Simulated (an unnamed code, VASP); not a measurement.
# The cost of calculations on C12O24

The system is a disordered cell of composition C12O24. A relaxation of the atoms at the r²SCAN-D3(BJ) level (36 atoms, 1×1×1 k mesh) finished in 5.0 min in the unnamed code, on 2 threads of an Arm Neoverse V1.

Starting cell: 36 atoms, edges of 8.589 Å, angles of 90°, 17.60 Å³ per atom. Relaxation of the atoms, computed with the unnamed code. Further output: fields on a grid. Settings: plane waves to 500 eV with PAW; a 1×1×1 k mesh; no spin polarisation. r²SCAN-D3(BJ) took 5.0 min on 2 threads of an Arm Neoverse V1. Result: gap 7.34 eV.

Cell: 36 atoms, edges of 8.589 Å, angles of 90°, 17.60 Å³ per atom. Its atoms' positions may differ from those above. Single point with forces, stress and fields on a grid, run with VASP 6.6.1. Settings: plane waves to 910 eV with PAW (C_h, O_h); a 1×1×1 k mesh; no spin polarisation; PBE-D3(BJ). Result: gap 6.45 eV, pressure −0.2 GPa, largest force 0.032 eV/Å.

The r²SCAN-D3(BJ) run was launched with `dft run input.yaml --threads 2 --pin off --max-ram 5120MiB --backend cpu --events-out ev --progress --plain --runs-dir out`.

Times are wall-clock times, each measured once on a shared host, where other jobs can slow it. The unnamed code was a development build of December 2026, and later builds may differ in speed. Gaps lie between the cell's highest filled and lowest empty level on the k mesh. The 1×1×1 mesh is coarse, and a denser one would cost more. Results belong to these settings; their convergence is not shown here.
